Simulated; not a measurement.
# The cost of calculations on C3H6N2Si2

C3H6N2Si2 (SMILES C#C[SiH2]N[SiH2]C#N) has 13 atoms, and is taken here as neutral and with spin multiplicity 3, which need not be its ground state. A run at the PBE0/def2-SVPD level (196 basis functions) finished in 86 s, on 2 threads of an Intel Xeon at 2.5 GHz (Skylake/Cascade Lake). Every run below took under five minutes.

Neighbour distances include: Si–N 1.73 to 1.75 Å, Si–C 1.84 to 1.87 Å, C–N 1.16 Å, C–C 1.22 Å. Single point, computed with an electronic-structure code. Settings: def2-SVPD (196 functions); unrestricted. PBE0 took 86 s on 2 threads of an Intel Xeon at 2.5 GHz (Skylake/Cascade Lake). Result: energy −805.35338 hartree.

Another geometry was used too. Neighbour distances include: Si–N 1.73 to 1.75 Å, Si–C 1.86 to 1.87 Å, C–N 1.15 Å, C–C 1.20 Å. Single point, computed with an electronic-structure code. Settings: def2-SVP (136 functions); unrestricted; no search from other starts. r²SCAN-D4 took 32 s on 2 threads of an Intel Xeon at 2.5 GHz (Skylake/Cascade Lake). Result: energy −805.66423 hartree.

The PBE0/def2-SVPD run was launched with `dft run input.yaml --threads 2 --pin off --max-ram 5220MiB --events-out events.jsonl --progress --plain --runs-dir runs`.

Times are wall-clock times, each measured once on a host shared with other jobs, which makes it rough. The program was a development build of December 2026, and later builds may differ in speed. Unless noted, its times include a search for a lower state from other starts. The results hold for the settings shown, and need not be converged.
